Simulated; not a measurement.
# How long does r²SCAN take for C3H3AlF?

C3H3AlF (SMILES C#C[CH2][Al][F]) has 8 atoms, and is taken here as neutral and with spin multiplicity 2. A run at the r²SCAN-D4/def2-SVP level (89 basis functions) finished in 3.9 s, on 2 threads of an Intel Xeon Platinum 8259CL (Cascade Lake). Every run below took under ten seconds.

Neighbour distances: Al–F 1.66 Å, Al–C 2.07 Å, C–C 1.20 to 1.43 Å, C–H 1.05 to 1.10 Å. Single points, computed with an electronic-structure code. Settings: unrestricted. Each run used 2 threads of an Intel Xeon Platinum 8259CL (Cascade Lake).

| Method | Basis | Energy (hartree) | Wall time | Notes |
| --- | --- | --- | --- | --- |
| r²SCAN-D4 | def2-SVP (89 functions) | −457.97416 | 3.9 s | no search from other starts |
| HF | STO-3G (32 functions) | −450.91320 | 0.63 s |  |

No ratio is drawn from the two times, since the runs differ in settings.

The r²SCAN-D4/def2-SVP run was launched with `dft run input.yaml --threads 2 --pin off --max-ram 4350MiB --events-out events.jsonl --progress --plain --runs-dir runs`.

Each time is the wall time of a single run on a shared host, where other jobs can slow it. The times of the program are those of a development build of December 2026. Unless noted, its times include a search for a lower state from other starts. The results hold for the settings shown, and need not be converged.
